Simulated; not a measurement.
C3H6BNO at 8 levels of theory: results, times and hardware

C3H6BNO (SMILES CB1COC=N1) has 12 atoms, and is taken here as neutral and with spin multiplicity 1. A run at the CCSD(T)/def2-TZVPP level (270 basis functions) took 5.0 min, on 4 threads of an Arm Neoverse V1. Every run below took under ten minutes.

Neighbour distances include: C–O 1.33 to 1.45 Å, C–N 1.28 Å, B–N 1.45 Å, B–C 1.56 to 1.58 Å. Single points, computed with an electronic-structure code. Each one ran with 4 threads of an Arm Neoverse V1.

Method     Basis                       Energy (hartree)  Correlation energy (hartree)  HOMO–LUMO gap (eV)  Dipole (D)  Wall time  Notes
PBE-D4     def2-TZVPP (270 functions)  −272.55055        –                             4.04                1.75        3.1 s      also forces
r²SCAN-D4  def2-TZVPP (270 functions)  −272.73102        –                             4.63                1.76        6.5 s      also forces
PBE0-D4    def2-TZVPP (270 functions)  −272.56944        –                             6.54                –           4.2 s
ωB97M-V    def2-TZVPP (270 functions)  −272.77807        –                             11.04               1.72        16 s       also forces
ωB97X-V    def2-TZVPP (270 functions)  −272.80193        –                             11.25               –           11 s
B2PLYP     def2-TZVPP (270 functions)  −272.65893        –                             –                   –           9.0 s      6 frozen orbitals
MP2        def2-QZVPP (522 functions)  −272.32078        −1.08471                      –                   –           46 s       6 frozen orbitals
CCSD(T)    def2-TZVPP (270 functions)  −272.31847        −1.09464                      –                   –           5.0 min    6 frozen orbitals

On like hardware and at like settings, r²SCAN-D4/def2-TZVPP took about 2.1 times as long as PBE-D4/def2-TZVPP, and ωB97M-V/def2-TZVPP about 5.1 times. No ratio to PBE-D4/def2-TZVPP is drawn for the other higher levels, since the runs differ in settings.

The CCSD(T)/def2-TZVPP run was launched with:
    dft run in.yaml --threads 4 --pin off --events-out ev --progress --plain --max-ram 10444MiB

Times are wall-clock times, each measured once on a host shared with other jobs, which makes it rough. The program was a development build of December 2026, and later builds may differ in speed. Unless noted, its times include a search for a lower state from other starts. The results hold for the settings shown, and need not be converged.
